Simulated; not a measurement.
# GaSiH3O: results and run times by method

GaSiH3O (SMILES [SiH3][O][Ga]) has 6 atoms, and is taken here as neutral and with spin multiplicity 3, which need not be its ground state. A run at the PBE0/def2-TZVPD level (164 basis functions) took 1.7 min, on 2 threads of an Arm Neoverse V2. Every run below took under five minutes.

Neighbour distances: Ga–O 1.83 Å, Si–O 1.67 Å, Si–H 1.51 Å. Single point, run with an electronic-structure code. Settings: def2-TZVPD (164 functions); unrestricted. PBE0 took 1.7 min on 2 threads of an Arm Neoverse V2. Result: energy −2290.89043 hartree.

Another geometry was used too. Neighbour distances: Ga–O 1.80 Å, Si–O 1.62 Å, Si–H 1.47 Å. Single point, computed with an electronic-structure code. Settings: def2-SVP (79 functions); unrestricted; no search from other starts. r²SCAN-D4 took 32 s on 2 threads of an Arm Neoverse V2. Result: energy −2290.83219 hartree.

The PBE0/def2-TZVPD run was launched with `dft run input.yaml --threads 2 --pin off --max-ram 4350MiB --events-out events.jsonl --progress --plain --runs-dir runs`.

Each time is the wall time of a single run on a shared host, where other jobs can slow it. The program was a development build of December 2026, and later builds may differ in speed. Unless noted, its times include a search for a lower state from other starts. The results hold for the settings shown, and need not be converged.
